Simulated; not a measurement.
# Timings for CH3FMgN: r²SCAN, CCSD(T) and more

CH3FMgN (SMILES FC=[NH+][MgH]) has 7 atoms, and is taken here with a charge of +1 and with spin multiplicity 1. A run at the CCSD(T)/def2-TZVP level (143 basis functions) finished in 47 s, on 1 thread of an Arm Neoverse V2.

Neighbour distances include: Mg–N 2.09 Å, C–F 1.30 Å, C–N 1.25 Å, Mg–H 1.56 Å. Single points, computed with an electronic-structure code. Hardware for each run: 1 thread of an Arm Neoverse V2.
- r²SCAN-D4 (def2-SVP, 75 functions; no search from other starts): 1.6 s; energy −393.98448 hartree
- HF (STO-3G, 27 functions): 0.10 s; energy −387.91801 hartree

No cost ratio is given, since the runs differ in settings.

Another geometry was used too. Neighbour distances include: Mg–N 2.10 Å, C–F 1.29 Å, C–N 1.28 Å, Mg–H 1.66 Å. Single point, computed with an electronic-structure code. Settings: def2-TZVP (143 functions). CCSD(T) (4 frozen orbitals) took 47 s on 1 thread of an Arm Neoverse V2. Result: energy −393.80488 hartree, correlation energy −0.83775 hartree.

The CCSD(T)/def2-TZVP run was launched with `dft run input.yaml --threads 1 --pin off --max-ram 2610MiB --events-out events.jsonl --progress --plain --runs-dir runs`.

Times are wall-clock times, each measured once on a shared host, where other jobs can slow it. The program was a development build of December 2026, and later builds may differ in speed. Unless noted, its times include a search for a lower state from other starts. Results belong to these settings; their convergence is not shown here.
